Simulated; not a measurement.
# C5H5BrCl2 at 2 levels of theory: results, times and hardware

C5H5BrCl2 (SMILES ClC1C(Cl)C12CC2Br) has 13 atoms, and is taken here as neutral and with spin multiplicity 1. A run at the r²SCAN-D4/def2-SVP level (163 basis functions) took 3.3 s, on 4 threads of an Arm Neoverse V1. Every run below took under ten seconds.

Neighbour distances: C–Br 1.93 Å, C–Cl 1.76 Å, C–C 1.48 to 1.51 Å, C–H 1.08 Å. Single points, computed with an electronic-structure code. Each run used 4 threads of an Arm Neoverse V1.

| Method | Basis | Energy (hartree) | Wall time | Notes |
| --- | --- | --- | --- | --- |
| r²SCAN-D4 | def2-SVP (163 functions) | −3687.10504 | 3.3 s | no search from other starts |
| HF | STO-3G (66 functions) | −3643.68891 | 0.34 s |  |

No cost ratio is given, since the runs differ in settings.

The r²SCAN-D4/def2-SVP run was launched with `dft run input.yaml --threads 4 --pin off --max-ram 7830MiB --events-out events.jsonl --progress --plain --runs-dir runs`.

Times are wall-clock times, each measured once on a host shared with other jobs, which makes it rough. The times of the program are those of a development build of December 2026. Unless noted, its times include a search for a lower state from other starts. The results hold for the settings shown, and need not be converged.
